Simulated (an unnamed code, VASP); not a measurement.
# Timings for B16N15H: PBE, HSE06 and more

The system is a supercell of composition B16N15H. A run at the HSE06 level (32 atoms, 1×1×1 shifted k mesh) took 12 s in the unnamed code, on one NVIDIA H100 GPU and 2 threads of an AMD EPYC 7R13 (Zen 3), building on an earlier run.

Cell: 32 atoms, edges of 6.277 Å, angles of 109.5°, 5.95 Å³ per atom. Single points with forces, run with the unnamed code. Settings: a 1×1×1 shifted k mesh; no spin polarisation. Hardware for each run: one NVIDIA H100 GPU and 2 threads of an AMD EPYC 7R13 (Zen 3).

| Method | Basis | Gap (eV) | Largest force (eV/Å) | Wall time | Notes |
| --- | --- | --- | --- | --- | --- |
| PBE | PAW (an earlier set), 420 eV | 2.18 | 0.029 | 11 s | started from an earlier run; also populations and analysis of states |
| r²SCAN | PAW (an earlier set), 500 eV | 2.57 | 0.175 | 8.0 s |  |
| HSE06 | PAW (an earlier set), 420 eV | 3.42 | 0.184 | 12 s | started from an earlier run; also populations and analysis of states |

No ratio to PBE is drawn for r²SCAN or HSE06, because of different settings or a start from an earlier run. The gap is 1.24 eV wider with HSE06 than with PBE.

The cell is the same as above. Single points with forces and stress, computed with VASP 6.6.1. Settings: a 1×1×1 shifted k mesh; no spin polarisation; symmetry off.

| Method | Basis | Gap (eV) | Pressure (GPa) | Largest force (eV/Å) | Hardware | Notes |
| --- | --- | --- | --- | --- | --- | --- |
| PBE | PAW (B, H, N), 520 eV | 2.18 | 2.0 | 0.034 | 1 MPI rank, AMD EPYC (Zen 5) |  |
| r²SCAN | PAW (B, H, N), 580 eV | 2.58 | −1.5 | 0.132 | 1 MPI rank, Intel Xeon |  |
| HSE06 | PAW (B, H, N), 520 eV | 3.56 | −7.8 | 0.133 | 1 MPI rank, Intel Xeon | PRECFOCK = Fast |

The gap is 1.38 eV wider with HSE06 than with PBE.

Each step of the HSE06 (VASP) run was launched with `mpirun -np 1 vasp_std > vasp.out`.

Each time is the wall time of a single run on a shared host, where other jobs can slow it. Other jobs may have used the GPU too. The unnamed code was a development build of December 2026, and later builds may differ in speed. Gaps lie between the cell's highest filled and lowest empty level on the k mesh. The 1×1×1 mesh is coarse, and a denser one would cost more. Results belong to these settings; their convergence is not shown here.
